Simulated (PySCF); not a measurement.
# The cost of calculations on C6H9ClO

C6H9ClO (SMILES COC1CC=CC1Cl) has 17 atoms, and is taken here as neutral and with spin multiplicity 1. A run at the B3LYP/def2-TZVP level (308 basis functions) needed 76 s in PySCF, on 1 thread of an Intel Xeon at 2.5 GHz.

Neighbour distances: C–Cl 1.81 Å, C–O 1.39 to 1.40 Å, C–C 1.34 to 1.54 Å, C–H 1.09 to 1.11 Å. Single points, run with PySCF 2.14.0 (with in-house routines). Settings: density fitting. Hardware for each run: 1 thread of an Intel Xeon at 2.5 GHz.
- OPBE (6-311G**, 206 functions): 78 s; energy −769.37037 hartree, HOMO–LUMO gap 4.64 eV, dipole 2.45 D
- B3LYP (def2-TZVP, 308 functions; continuum solvent, chloroform): 76 s; energy −769.59741 hartree, HOMO–LUMO gap 6.60 eV, dipole 2.78 D

No cost ratio is given, since the runs differ in settings.

Each time is the wall time of a single run on a host shared with other jobs, which makes it rough. Results belong to these settings; their convergence is not shown here.
